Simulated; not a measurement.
# Mg4GeSi: results and run times by method

The system is a crystal of composition Mg4GeSi. A run at the HSE06 level (6 atoms, 4×4×2 k mesh) finished in 37 s, on 4 threads of an Arm Neoverse V1. Every run below took under a minute.

Cell: 6 atoms, space group P4/mmm, edges of 4.493, 4.493 and 6.347 Å, angles of 90°, 21.36 Å³ per atom. Single points with forces, stress and bands on a path, run with an electronic-structure code. Settings: no spin polarisation. Each run used 4 threads of an Arm Neoverse V1.
- PBE (plane waves to 420 eV with PAW; 6×6×4 mesh): 4.5 s; gap 0.07 eV, pressure 1.0 GPa, largest force 0.042 eV/Å
- r²SCAN (plane waves to 500 eV with PAW; 6×6×4 mesh; also fields on a grid): 7.0 s; gap 0.33 eV, pressure 0.0 GPa, largest force 0.001 eV/Å
- HSE06 (plane waves to 420 eV with PAW; 4×4×2 mesh; also fields on a grid): 37 s; gap 0.42 eV, pressure 0.1 GPa, largest force 0.024 eV/Å
- PBE0 (plane waves to 420 eV with PAW; 4×4×2 mesh): 39 s; gap 1.01 eV, pressure 0.0 GPa, largest force 0.024 eV/Å

No ratio to PBE is drawn for r²SCAN, HSE06 or PBE0, since the runs differ in settings.

Starting cell: 6 atoms, space group P4/mmm, edges of 4.521, 4.521 and 6.387 Å, angles of 90°, 21.76 Å³ per atom. Relaxations of cell and atoms, run with an electronic-structure code. Settings: a 6×6×4 k mesh; no spin polarisation. Hardware for each run: 4 threads of an Arm Neoverse V1.
- PBEsol (plane waves to 420 eV with PAW; also fields on a grid): 10 s; relaxed volume 21.27 Å³/atom, no gap
- r²SCAN (plane waves to 500 eV with PAW): 23 s; relaxed volume 21.36 Å³/atom, gap 0.33 eV

No ratio is drawn from the two times, since the runs differ in settings.

The HSE06 run was launched with `dft run input.yaml --threads 4 --pin off --max-ram 5529MiB --backend cpu --events-out ev --progress --plain --runs-dir out`.

Times are wall-clock times, each measured once on a shared host, where other jobs can slow it. The times of the program are those of a development build of December 2026. Gaps are read on the k mesh, which can miss the band edges. Results belong to these settings; their convergence is not shown here.
